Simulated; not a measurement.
# C4H5F3S at 2 levels of theory: results, times and hardware

C4H5F3S (SMILES CC=CSC(F)(F)F) has 13 atoms, and is taken here as neutral and with spin multiplicity 1. A run at the r²SCAN-D4/def2-SVP level (141 basis functions) needed 1.6 s, on 4 threads of an Arm Neoverse V1. Every run below took under ten seconds.

Neighbour distances: C–S 1.78 to 1.82 Å, C–F 1.33 to 1.34 Å, C–C 1.32 to 1.49 Å, C–H 1.08 to 1.09 Å. Single points, computed with an electronic-structure code. Each one ran with 4 threads of an Arm Neoverse V1.

| Method | Basis | Energy (hartree) | Wall time | Notes |
| --- | --- | --- | --- | --- |
| r²SCAN-D4 | def2-SVP (141 functions) | −852.42331 | 1.6 s | no search from other starts |
| HF | STO-3G (49 functions) | −839.80416 | 0.20 s |  |

No ratio is drawn from the two times, since the runs differ in settings.

The r²SCAN-D4/def2-SVP run was launched with `dft run input.yaml --threads 4 --pin off --max-ram 7830MiB --events-out events.jsonl --progress --plain --runs-dir runs`.

Times are wall-clock times, each measured once on a host shared with other jobs, which makes it rough. The program was a development build of December 2026, and later builds may differ in speed. Unless noted, its times include a search for a lower state from other starts. The results hold for the settings shown, and need not be converged.
